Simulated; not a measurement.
Si128C128O: results and run times by method

The system is a supercell of composition Si128C128O. A run at the HSE06 level (257 atoms, 1×1×1 shifted k mesh) finished in 3.2 min, on one NVIDIA GB200 GPU and 8 threads of an Arm Neoverse V2. Every run below took under ten minutes.

Cell: 257 atoms, edges of 12.312, 10.663 and 20.152 Å, angles of 90°, 10.29 Å³ per atom. Single points with forces, populations and analysis of states, run with an electronic-structure code. Settings: a 1×1×1 shifted k mesh; no spin polarisation; symmetry off.

Method  Basis        Gap (eV)  Largest force (eV/Å)  Wall time  Hardware
LDA     PAW, 420 eV  2.54      0.269                 26 s       1 × NVIDIA H100 + 4 threads, AMD EPYC 7R13 (Zen 3)
PBE     PAW, 420 eV  2.59      0.209                 24 s       1 × NVIDIA H100 + 4 threads, AMD EPYC 7R13 (Zen 3)
r²SCAN  PAW, 500 eV  2.98      0.538                 33 s       1 × NVIDIA H100 + 4 threads, AMD EPYC 7R13 (Zen 3)
HSE06   PAW, 420 eV  3.54      0.554                 3.2 min    1 × NVIDIA GB200 + 8 threads, Arm Neoverse V2
PBE0    PAW, 420 eV  4.28      0.571                 6.0 min    1 × NVIDIA H100 + 4 threads, AMD EPYC 7R13 (Zen 3)

No ratio to PBE is drawn for r²SCAN, HSE06 or PBE0, because of different hardware or settings or a GPU on a shared host. The gap is 0.95 eV wider with HSE06 than with PBE.

The HSE06 run was launched with:
    dft run in.yaml --threads 8 --pin off --max-ram 118750MiB --runs-dir r --events-out ev --progress --plain --backend cuda --devices 0, --max-vram 170GiB

Times are wall-clock times, each measured once on a shared host, where other jobs can slow it. Other jobs may have used the GPU too. The times of the program are those of a development build of December 2026. Gaps lie between the cell's highest filled and lowest empty level on the k mesh. The results hold for the settings shown, and need not be converged.
